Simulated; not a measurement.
# What HF and r²SCAN cost for C2H3LiMgO

C2H3LiMgO has 8 atoms, and is taken here as neutral and with spin multiplicity 1. A run at the r²SCAN-D4/def2-SVP level (84 basis functions) finished in 1.7 s, on 2 threads of an Arm Neoverse V1. Every run below took under ten seconds.

Neighbour distances include: Mg–O 2.07 Å, Mg–C 2.12 to 2.37 Å, Li–Mg 2.72 Å, C–O 1.38 Å. No bond of normal length joins C2HLiMgO, H and H, which come within 0.82 Å. Single points, run with an electronic-structure code. Each run used 2 threads of an Arm Neoverse V1.

| Method | Basis | Energy (hartree) | Wall time | Notes |
| --- | --- | --- | --- | --- |
| r²SCAN-D4 | def2-SVP (84 functions) | −360.39787 | 1.7 s | no search from other starts |
| HF | STO-3G (32 functions) | −354.65426 | 0.16 s |  |

No cost ratio is given, since the runs differ in settings.

The r²SCAN-D4/def2-SVP run was launched with `dft run input.yaml --threads 2 --pin off --max-ram 4350MiB --events-out events.jsonl --progress --plain --runs-dir runs`.

Times are wall-clock times, each measured once on a host shared with other jobs, which makes it rough. The program was a development build of December 2026, and later builds may differ in speed. Unless noted, its times include a search for a lower state from other starts. The results hold for the settings shown, and need not be converged.
